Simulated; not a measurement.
C5H9P: results and run times by method

C5H9P (SMILES CC(C)(C)C#P) has 15 atoms, and is taken here as neutral and with spin multiplicity 1. A run at the CCSD(T)/def2-SVP level (133 basis functions) finished in 17 s, on 4 threads of an Arm Neoverse V1.

Neighbour distances: C–P 1.57 Å, C–C 1.47 to 1.55 Å, C–H 1.11 Å. Single points, computed with an electronic-structure code. Hardware for each run: 4 threads of an Arm Neoverse V1.

Method   Basis                       Energy (hartree)  Correlation energy (hartree)  Wall time  Notes
MP2      def2-TZVPP (323 functions)  −536.35852        −1.00821                      9.6 s      10 frozen orbitals
CCSD(T)  def2-SVP (133 functions)    −535.94879        −0.92547                      17 s       10 frozen orbitals

No cost ratio is given, since the runs differ in settings.

Another geometry was used too. Neighbour distances: C–P 1.55 Å, C–C 1.45 to 1.54 Å, C–H 1.09 Å. Single point, run with an electronic-structure code. Settings: def2-SVP (133 functions); no search from other starts. r²SCAN-D4 took 1.8 s on 4 threads of an Arm Neoverse V1. Result: energy −536.86380 hartree.

The CCSD(T)/def2-SVP run was launched with:
    dft run input.yaml --threads 4 --pin off --max-ram 7830MiB --events-out events.jsonl --progress --plain --runs-dir runs

Times are wall-clock times, each measured once on a shared host, where other jobs can slow it. The times of the program are those of a development build of December 2026. Unless noted, its times include a search for a lower state from other starts. Results belong to these settings; their convergence is not shown here.
